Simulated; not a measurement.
# How long does r²SCAN take for C2H5BN?

C2H5BN (SMILES [BH2-]1C2CN12) has 9 atoms, and is taken here with a charge of −1 and with spin multiplicity 1. A run at the r²SCAN-D4/def2-SVPD level (120 basis functions) finished in 1.5 s, on 2 threads of an Intel Xeon Platinum 8259CL (Cascade Lake).

Neighbour distances include: C–N 1.44 to 1.49 Å, C–C 1.47 Å, B–N 1.55 Å, B–C 1.56 Å. Single points, run with an electronic-structure code. Hardware for each run: 2 threads of an Intel Xeon Platinum 8259CL (Cascade Lake).

| Method | Basis | Energy (hartree) | Wall time | Notes |
| --- | --- | --- | --- | --- |
| r²SCAN-D4 | def2-SVPD (120 functions) | −158.57637 | 1.5 s | no search from other starts |
| HF | STO-3G (25 functions) | −155.65355 | 0.14 s |  |

No cost ratio is given, since the runs differ in settings.

The r²SCAN-D4/def2-SVPD run was launched with `dft run input.yaml --threads 2 --pin off --max-ram 4350MiB --events-out events.jsonl --progress --plain --runs-dir runs`.

Times are wall-clock times, each measured once on a shared host, where other jobs can slow it. The program was a development build of December 2026, and later builds may differ in speed. Unless noted, its times include a search for a lower state from other starts. Results belong to these settings; their convergence is not shown here.
